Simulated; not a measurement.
# Timings for CHClFLi: PBE0 and CCSD(T)

CHClFLi has 5 atoms, and is taken here as neutral and with spin multiplicity 1. A run at the CCSD(T)/def2-TZVPP level (137 basis functions) took 39 s, on 1 thread of an Intel Xeon at 2.5 GHz (Skylake/Cascade Lake). Every run below took under a minute.

Neighbour distances include: C–Cl 2.14 Å, Li–Cl 2.17 Å, C–F 1.35 Å, Li–C 1.97 Å. Single points, run with an electronic-structure code. Each one ran with 1 thread of an Intel Xeon at 2.5 GHz (Skylake/Cascade Lake).
- PBE0 (def2-TZVPD, 149 functions; also forces): 8.7 s; energy −606.01420 hartree, HOMO–LUMO gap 5.48 eV, dipole 4.74 D
- CCSD(T) (def2-TZVPP, 137 functions; 7 frozen orbitals): 39 s; energy −605.58425 hartree, correlation energy −0.69725 hartree

No cost ratio is given, since the runs differ in settings.

The CCSD(T)/def2-TZVPP run was launched with `dft run input.yaml --threads 1 --pin off --max-ram 2610MiB --events-out events.jsonl --progress --plain --runs-dir runs`.

Times are wall-clock times, each measured once on a shared host, where other jobs can slow it. The program was a development build of December 2026, and later builds may differ in speed. Unless noted, its times include a search for a lower state from other starts. Results belong to these settings; their convergence is not shown here.
